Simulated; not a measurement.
# What PBE and PBE0 cost for CH6BeSi

CH6BeSi has 9 atoms, and is taken here as neutral and with spin multiplicity 3, which need not be its ground state. A run at the PBE0-D4/def2-TZVP level (123 basis functions) needed 15 s, on 4 threads of an Intel Xeon at 2.5 GHz.

Neighbour distances: Be–Si 2.19 Å, Be–C 1.67 Å, Si–H 1.49 Å, C–H 1.10 Å. Single points, computed with an electronic-structure code. Settings: def2-TZVP (123 functions); unrestricted; no search from other starts. Each one ran with 4 threads of an Intel Xeon at 2.5 GHz.
- PBE-D4 (started from an earlier run): 7.5 s; energy −345.55501 hartree
- r²SCAN-D4 (started from an earlier run): 12 s; energy −345.73625 hartree
- PBE0-D4: 15 s; energy −345.59701 hartree

No ratio to PBE-D4 is drawn for r²SCAN-D4 or PBE0-D4, because of different settings or a start from an earlier run.

The PBE0-D4 run was launched with `dft run in.yaml --threads 4 --pin off --events-out ev --progress --plain --max-ram 3916MiB`.

Each time is the wall time of a single run on a host shared with other jobs, which makes it rough. The times of the program are those of a development build of December 2026. Results belong to these settings; their convergence is not shown here.
